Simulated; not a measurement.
# How long does CCSD(T) take for NaGePNH5?

NaGePNH5 has 9 atoms, and is taken here as neutral and with spin multiplicity 1. A run at the CCSD(T)/def2-SVP level (104 basis functions) took 18 s, on 2 threads of an Intel Xeon at 2.5 GHz (Skylake/Cascade Lake).

Neighbour distances include: Ge–P 2.41 Å, Na–Ge 3.08 Å, Na–P 2.96 Å, P–N 1.62 Å. Single points, run with an electronic-structure code. Hardware for each run: 2 threads of an Intel Xeon at 2.5 GHz (Skylake/Cascade Lake).
- PBE0 (def2-TZVPD, 214 functions; also forces): 20 s; energy −2637.90669 hartree, HOMO–LUMO gap 4.85 eV, dipole 4.87 D
- MP2 (def2-TZVPP, 223 functions; 16 frozen orbitals): 12 s; energy −2636.17865 hartree, correlation energy −0.81370 hartree
- CCSD(T) (def2-SVP, 104 functions; 16 frozen orbitals): 18 s; energy −2635.43820 hartree, correlation energy −0.59205 hartree

No ratio to PBE0/def2-TZVPD is drawn for MP2/def2-TZVPP or CCSD(T)/def2-SVP, since the runs differ in settings.

Another geometry was used too. Neighbour distances include: Ge–P 2.33 Å, Na–Ge 2.96 Å, Na–P 2.77 Å, P–N 1.59 Å. Single point, run with an electronic-structure code. Settings: def2-SVP (104 functions); no search from other starts. r²SCAN-D4 took 3.9 s on 2 threads of an Intel Xeon at 2.5 GHz (Skylake/Cascade Lake). Result: energy −2637.85039 hartree.

The CCSD(T)/def2-SVP run was launched with `dft run input.yaml --threads 2 --pin off --max-ram 4350MiB --events-out events.jsonl --progress --plain --runs-dir runs`.

Each time is the wall time of a single run on a shared host, where other jobs can slow it. The times of the program are those of a development build of December 2026. Unless noted, its times include a search for a lower state from other starts. Results belong to these settings; their convergence is not shown here.
